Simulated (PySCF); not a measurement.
# The cost of calculations on C11H14O

C11H14O (SMILES CCCCC(=O)c1ccccc1) has 26 atoms, and is taken here as neutral and with spin multiplicity 1. An NMR calculation at the PBE0/pcSseg-1 level (274 basis functions) needed 41 s in PySCF, on 2 threads of an AMD EPYC 7B13 (Zen 3). Every run below took under a minute.

Neighbour distances: C–O 1.21 Å, C–C 1.39 to 1.52 Å, C–H 1.09 to 1.11 Å. NMR calculations, run with PySCF 2.14.0 (with in-house routines). Settings: pcSseg-1 (274 functions); density fitting. Each one ran with 2 threads of an AMD EPYC 7B13 (Zen 3).

| Method | Mean C shielding (ppm) | Mean H shielding (ppm) | HOMO–LUMO gap (eV) | Wall time | Notes |
| --- | --- | --- | --- | --- | --- |
| KT3 | 87.6 | 27.58 | 3.42 | 53 s |  |
| PBE0 | 82.0 | 27.41 | 5.72 | 41 s | also field gradients |

No cost ratio is given, since the runs differ in settings.

Each time is the wall time of a single run on a shared host, where other jobs can slow it. Results belong to these settings; their convergence is not shown here.
